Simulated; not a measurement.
# C4H8OS: results and run times by method

C4H8OS (SMILES CC1CCS1=O) has 14 atoms, and is taken here as neutral and with spin multiplicity 1. A run at the r²SCAN-D4/def2-SVP level (128 basis functions) took 2.1 s, on 2 threads of an Intel Xeon at 2.7 GHz.

Neighbour distances: S–O 1.46 Å, C–S 1.87 to 1.89 Å, C–C 1.51 to 1.53 Å, C–H 1.09 Å. Single points, run with an electronic-structure code. Each run used 2 threads of an Intel Xeon at 2.7 GHz.

| Method | Basis | Energy (hartree) | Wall time | Notes |
| --- | --- | --- | --- | --- |
| r²SCAN-D4 | def2-SVP (128 functions) | −630.13202 | 2.1 s | no search from other starts |
| HF | STO-3G (42 functions) | −621.13372 | 0.35 s |  |

No cost ratio is given, since the runs differ in settings.

The r²SCAN-D4/def2-SVP run was launched with `dft run input.yaml --threads 2 --pin off --max-ram 4350MiB --events-out events.jsonl --progress --plain --runs-dir runs`.

Each time is the wall time of a single run on a shared host, where other jobs can slow it. The times of the program are those of a development build of December 2026. Unless noted, its times include a search for a lower state from other starts. The results hold for the settings shown, and need not be converged.
